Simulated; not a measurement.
# Ge2Sb2Te5: results and run times by method

The system is a crystal of composition Ge2Sb2Te5. A relaxation of cell and atoms at the r²SCAN+rVV10 level (9 atoms, 6×6×2 k mesh) needed 4.1 min, on 4 threads of an Arm Neoverse V1. Every run below took under five minutes.

Starting cell: 9 atoms, space group P4/mmm, edges of 4.923, 4.923 and 13.006 Å, angles of 90°, 35.02 Å³ per atom. Relaxation of cell and atoms, computed with an electronic-structure code. Settings: plane waves to 500 eV with PAW; a 6×6×2 k mesh; no spin polarisation. r²SCAN+rVV10 took 4.1 min on 4 threads of an Arm Neoverse V1. Result: relaxed volume 36.39 Å³/atom, no gap.

Starting cell: 9 atoms, space group P4/mmm, edges of 4.962, 4.962 and 11.093 Å, angles of 90°, 30.34 Å³ per atom. Relaxation of cell and atoms, computed with an electronic-structure code. Settings: plane waves to 420 eV with PAW; a 4×4×2 k mesh; no spin polarisation. PBEsol took 79 s on 4 threads of an Arm Neoverse V1. Result: relaxed volume 35.02 Å³/atom, no gap.

The r²SCAN+rVV10 run was launched with `dft run input.yaml --threads 4 --pin off --max-ram 4608MiB --backend cpu --events-out ev --progress --plain --runs-dir out`.

Times are wall-clock times, each measured once on a shared host, where other jobs can slow it. The times of the program are those of a development build of December 2026. The results hold for the settings shown, and need not be converged.
